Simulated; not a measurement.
The cost of calculations on CH4AlS

CH4AlS (SMILES [AlH4-].[C-]#[S+]) has 7 atoms, and is taken here with a charge of −1 and with spin multiplicity 1. A run at the CCSD(T)/cc-pVTZ level (154 basis functions) needed 24 s, on 1 thread of an Intel Xeon at 2.7 GHz. Every run below took under a minute.

Neighbour distances: C–S 1.53 Å, Al–H 1.63 Å. No bond of normal length joins AlH4 and CS, which come within 2.52 Å. Single points, computed with an electronic-structure code. Each one ran with 1 thread of an Intel Xeon at 2.7 GHz.

Method        Basis                    Energy (hartree)  Correlation energy (hartree)  Wall time  Notes
PBE           def2-SVP (70 functions)  −680.43290        –                             1.2 s
RPBE-D4       def2-SVP (70 functions)  −680.77336        –                             1.1 s
B97M-V        def2-SVP (70 functions)  −680.66311        –                             5.1 s
HF            def2-SVP (70 functions)  −679.30497        –                             0.63 s
B3LYP-D3(BJ)  def2-SVP (70 functions)  −680.86088        –                             1.5 s
PBE0          def2-SVP (70 functions)  −680.49072        –                             1.8 s
ωB97M-V       def2-SVP (70 functions)  −680.73529        –                             6.3 s
B2PLYP        def2-SVP (70 functions)  −680.49418        –                             3.3 s      11 frozen orbitals
MP2           def2-SVP (70 functions)  −679.64893        −0.34397                      0.93 s     11 frozen orbitals
RPA@PBE       def2-SVP (70 functions)  −679.90293        −0.63987                      2.5 s      11 frozen orbitals
CCSD(T)       def2-SVP (70 functions)  −679.71213        −0.40716                      3.0 s      11 frozen orbitals
CCSD(T)       cc-pVTZ (154 functions)  −680.08896        −0.50532                      24 s       11 frozen orbitals

With matching settings and hardware, B97M-V/def2-SVP took about 4.4 times as long as PBE/def2-SVP, ωB97M-V/def2-SVP about 5.4 times and B2PLYP/def2-SVP about 2.9 times. No ratio to PBE/def2-SVP is drawn for some of the others, because of different settings, searches for a lower state or a very short run. MP2/def2-SVP gives 84 % of the correlation energy of CCSD(T)/def2-SVP.

The CCSD(T)/cc-pVTZ run was launched with:
    dft run input.yaml --threads 1 --pin off --max-ram 2610MiB --events-out events.jsonl --progress --plain --runs-dir runs

Each time is the wall time of a single run on a shared host, where other jobs can slow it. The program was a development build of December 2026, and later builds may differ in speed. Unless noted, its times include a search for a lower state from other starts. The results hold for the settings shown, and need not be converged.
